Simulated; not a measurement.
# Timings for BaZrF6: PBEsol and r²SCAN

The system is a periodic cell of composition BaZrF6. A relaxation of cell and atoms at the r²SCAN+rVV10 level (8 atoms, 4×6×4 k mesh) took 83 s, on 4 threads of an Arm Neoverse V2. Every run below took under five minutes.

Starting cell: 8 atoms, edges of 6.472, 6.469 and 6.495 Å, angles of 60.1°, 90° and 60°, 24.09 Å³ per atom. Relaxation of cell and atoms, run with an electronic-structure code. Settings: plane waves to 500 eV with PAW; a 4×6×4 k mesh; no spin polarisation. r²SCAN+rVV10 took 83 s on 4 threads of an Arm Neoverse V2. Result: relaxed volume 24.34 Å³/atom, gap 7.83 eV.

Starting cell: 8 atoms, space group P-1, edges of 5.231, 5.284 and 5.658 Å, angles of 63.6°, 89.8° and 61.8°, 14.89 Å³ per atom. Relaxation of cell and atoms, run with an electronic-structure code. Settings: plane waves to 420 eV with PAW; a 6×6×4 k mesh; no spin polarisation. PBEsol took 4.2 min on 4 threads of an Arm Neoverse V2. Result: relaxed volume 24.09 Å³/atom, gap 7.13 eV.

The r²SCAN+rVV10 run was launched with `dft run input.yaml --threads 4 --pin off --max-ram 4608MiB --backend cpu --events-out ev --progress --plain --runs-dir out`.

Times are wall-clock times, each measured once on a shared host, where other jobs can slow it. The program was a development build of December 2026, and later builds may differ in speed. Gaps are read on the k mesh, which can miss the band edges. Results belong to these settings; their convergence is not shown here.
